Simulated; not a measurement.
# How long does r²SCAN take for NpP3?

The system is a crystal of composition NpP3. A relaxation at fixed volume at the r²SCAN-D4+U level (8 atoms, 6×6×4 k mesh) finished in 2.0 min, on 8 threads of an Arm Neoverse V2, building on an earlier run.

Starting cell: 8 atoms, space group Cmcm, edges of 5.806, 5.999 and 5.543 Å, angles of 90°, 90° and 118.9°, 21.12 Å³ per atom. Relaxations at fixed volume, run with an electronic-structure code. Further output: populations. Settings: a 6×6×4 k mesh; spin-polarised; started from an earlier run. Hardware for each run: 8 threads of an Arm Neoverse V2.

| Method | Basis | Gap (eV) | Wall time | Notes |
| --- | --- | --- | --- | --- |
| revPBE-D3(BJ)+U | PAW, 420 eV | none | 40 s | U = 4 eV on Np |
| r²SCAN-D4+U | PAW, 500 eV | none | 2.0 min | U = 2 eV on Np |

No cost ratio is given, since the runs differ in settings.

The r²SCAN-D4+U run was launched with `dft run input.yaml --threads 8 --pin off --max-ram 12288MiB --backend cpu --events-out ev --progress --plain --runs-dir out`.

Times are wall-clock times, each measured once on a host shared with other jobs, which makes it rough. The program was a development build of December 2026, and later builds may differ in speed. Some runs may not have reached the lowest state. Results belong to these settings; their convergence is not shown here.
